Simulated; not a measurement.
# What r²SCAN and CCSD(T) cost for C3H3ClN2S

C3H3ClN2S (SMILES Sn1ccnc1Cl) has 10 atoms, and is taken here as neutral and with spin multiplicity 1. A run at the CCSD(T)/def2-SVP level (121 basis functions) took 34 s, on 2 threads of an Intel Xeon at 2.5 GHz (Skylake/Cascade Lake). Every run below took under a minute.

Neighbour distances include: C–Cl 1.72 Å, N–S 1.72 Å, C–N 1.30 to 1.39 Å, C–C 1.37 Å. Single points, run with an electronic-structure code. Each run used 2 threads of an Intel Xeon at 2.5 GHz (Skylake/Cascade Lake).
- MP2 (def2-TZVPP, 281 functions; 15 frozen orbitals): 27 s; energy −1082.57738 hartree, correlation energy −1.23489 hartree
- CCSD(T) (def2-SVP, 121 functions; 15 frozen orbitals): 34 s; energy −1081.84971 hartree, correlation energy −1.05868 hartree

No ratio is drawn from the two times, since the runs differ in settings.

Another geometry was used too. Neighbour distances include: C–Cl 1.70 Å, N–S 1.71 Å, C–N 1.30 to 1.37 Å, C–C 1.36 Å. Single point, run with an electronic-structure code. Settings: def2-SVP (121 functions); no search from other starts. r²SCAN-D4 took 4.8 s on 2 threads of an Intel Xeon at 2.5 GHz (Skylake/Cascade Lake). Result: energy −1083.36700 hartree, HOMO–LUMO gap 4.35 eV.

The CCSD(T)/def2-SVP run was launched with `dft run input.yaml --threads 2 --pin off --max-ram 5220MiB --events-out events.jsonl --progress --plain --runs-dir runs`.

Times are wall-clock times, each measured once on a shared host, where other jobs can slow it. The times of the program are those of a development build of December 2026. Unless noted, its times include a search for a lower state from other starts. Results belong to these settings; their convergence is not shown here.
